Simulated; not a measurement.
# C5H3ClN2 at 3 levels of theory: results, times and hardware

C5H3ClN2 (SMILES C#Cc1cc(Cl)[nH]n1) has 11 atoms, and is taken here as neutral and with spin multiplicity 1. A run at the CCSD(T)/def2-SVP level (131 basis functions) needed 49 s, on 2 threads of an Intel Xeon at 2.7 GHz.

Neighbour distances include: C–Cl 1.72 Å, N–N 1.34 Å, C–N 1.34 to 1.36 Å, C–C 1.21 to 1.43 Å. Single points, computed with an electronic-structure code. Hardware for each run: 2 threads of an Intel Xeon at 2.7 GHz.

| Method | Basis | Energy (hartree) | Correlation energy (hartree) | Wall time | Notes |
| --- | --- | --- | --- | --- | --- |
| MP2 | def2-TZVPP (301 functions) | −760.86019 | −1.35907 | 23 s | 12 frozen orbitals |
| CCSD(T) | def2-SVP (131 functions) | −760.18085 | −1.17790 | 49 s | 12 frozen orbitals |

No ratio is drawn from the two times, since the runs differ in settings.

Another geometry was used too. Neighbour distances include: C–Cl 1.71 Å, N–N 1.33 Å, C–N 1.33 to 1.35 Å, C–C 1.20 to 1.42 Å. Single point, run with an electronic-structure code. Settings: def2-SVP (131 functions); no search from other starts. r²SCAN-D4 took 2.6 s on 2 threads of an Intel Xeon at 2.7 GHz. Result: energy −761.37875 hartree, HOMO–LUMO gap 4.93 eV.

The CCSD(T)/def2-SVP run was launched with `dft run input.yaml --threads 2 --pin off --max-ram 5220MiB --events-out events.jsonl --progress --plain --runs-dir runs`.

Times are wall-clock times, each measured once on a shared host, where other jobs can slow it. The times of the program are those of a development build of December 2026. Unless noted, its times include a search for a lower state from other starts. The results hold for the settings shown, and need not be converged.
